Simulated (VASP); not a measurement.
What PBE and r²SCAN cost for TaAlO3

The system is a crystal of composition TaAlO3. A run at the r²SCAN level (10 atoms, 8×8×8 k mesh) took 11 min in VASP, with 4 MPI ranks on an Intel Xeon Platinum 8559C (Emerald Rapids).

Cell: 10 atoms, space group R-3, edges of 5.746 Å, angles of 50.3°, 10.33 Å³ per atom. Single points with forces and stress, run with VASP 6.6.1. Settings: plane waves to 520 eV with PAW (Al, O, Ta_pv); an 8×8×8 k mesh; no spin polarisation.

Method  Gap (eV)  Pressure (GPa)  Largest force (eV/Å)  Wall time  Hardware                                                  Notes
PBE     none      0.0             0.004                 9.4 min    2 MPI ranks, Intel Xeon Platinum 8488C (Sapphire Rapids)  also bands on a path
r²SCAN  none      −6.0            0.182                 11 min     4 MPI ranks, Intel Xeon Platinum 8559C (Emerald Rapids)

No ratio is drawn from the two times, since the runs differ in hardware and settings.

The r²SCAN run was launched with:
    mpirun -np 4 vasp_std > vasp.out

Each time is the wall time of a single run on a host shared with other jobs, which makes it rough. The results hold for the settings shown, and need not be converged.
